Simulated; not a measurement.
# Timings for C5H6O3Si: HF and r²SCAN

C5H6O3Si (SMILES O=C(O)c1ccc([SiH3])o1) has 15 atoms, and is taken here as neutral and with spin multiplicity 1. A run at the r²SCAN-D4/def2-SVP level (160 basis functions) finished in 2.4 s, on 4 threads of an Arm Neoverse V2.

Neighbour distances include: Si–C 1.88 Å, C–O 1.20 to 1.35 Å, C–C 1.38 to 1.46 Å, Si–H 1.46 Å. Single points, computed with an electronic-structure code. Each one ran with 4 threads of an Arm Neoverse V2.
- r²SCAN-D4 (def2-SVP, 160 functions; no search from other starts): 2.4 s; energy −708.65294 hartree
- HF (STO-3G, 55 functions): 0.24 s; energy −697.62406 hartree

No cost ratio is given, since the runs differ in settings.

The r²SCAN-D4/def2-SVP run was launched with `dft run input.yaml --threads 4 --pin off --max-ram 7830MiB --events-out events.jsonl --progress --plain --runs-dir runs`.

Times are wall-clock times, each measured once on a shared host, where other jobs can slow it. The times of the program are those of a development build of December 2026. Unless noted, its times include a search for a lower state from other starts. Results belong to these settings; their convergence is not shown here.
